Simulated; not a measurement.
# The cost of calculations on CH9NSiSn

CH9NSiSn (SMILES C[NH][SnH2][SiH3]) has 13 atoms, and is taken here as neutral and with spin multiplicity 1. A run at the CCSD(T)/def2-TZVPP level (280 basis functions) took 5.3 min, on 4 threads of an Arm Neoverse V1. Every run below took under ten minutes.

Neighbour distances include: Sn–Si 2.58 Å, Sn–N 2.04 Å, C–N 1.45 Å, Sn–H 1.71 Å. Single points, computed with an electronic-structure code. Settings: core potential. Each one ran with 4 threads of an Arm Neoverse V1.

| Method | Basis | Energy (hartree) | Correlation energy (hartree) | HOMO–LUMO gap (eV) | Dipole (D) | Wall time | Notes |
| --- | --- | --- | --- | --- | --- | --- | --- |
| PBE-D4 | def2-TZVPP (280 functions) | −601.80477 | – | 3.95 | 0.79 | 3.2 s | also forces |
| r²SCAN-D4 | def2-TZVPP (280 functions) | −602.08218 | – | 4.46 | 0.83 | 6.0 s | also forces |
| PBE0-D4 | def2-TZVPP (280 functions) | −601.85910 | – | 5.99 | – | 3.7 s |  |
| ωB97M-V | def2-TZVPP (280 functions) | −601.94961 | – | 9.75 | 0.88 | 15 s | also forces |
| ωB97X-V | def2-TZVPP (280 functions) | −601.99568 | – | 10.16 | – | 11 s |  |
| B2PLYP | def2-TZVPP (280 functions) | −601.66456 | – | – | – | 7.5 s | 11 frozen orbitals |
| MP2 | def2-QZVPP (536 functions) | −600.98647 | −1.10799 | – | – | 28 s | 11 frozen orbitals |
| CCSD(T) | def2-TZVPP (280 functions) | −600.79987 | −0.93723 | – | – | 5.3 min | 11 frozen orbitals |

With matching settings and hardware, r²SCAN-D4/def2-TZVPP took about 1.9 times as long as PBE-D4/def2-TZVPP, and ωB97M-V/def2-TZVPP about 4.5 times. No ratio to PBE-D4/def2-TZVPP is drawn for the other higher levels, since the runs differ in settings.

The CCSD(T)/def2-TZVPP run was launched with `dft run in.yaml --threads 4 --pin off --events-out ev --progress --plain --max-ram 10444MiB`.

Each time is the wall time of a single run on a host shared with other jobs, which makes it rough. The times of the program are those of a development build of December 2026. Unless noted, its times include a search for a lower state from other starts. The results hold for the settings shown, and need not be converged.
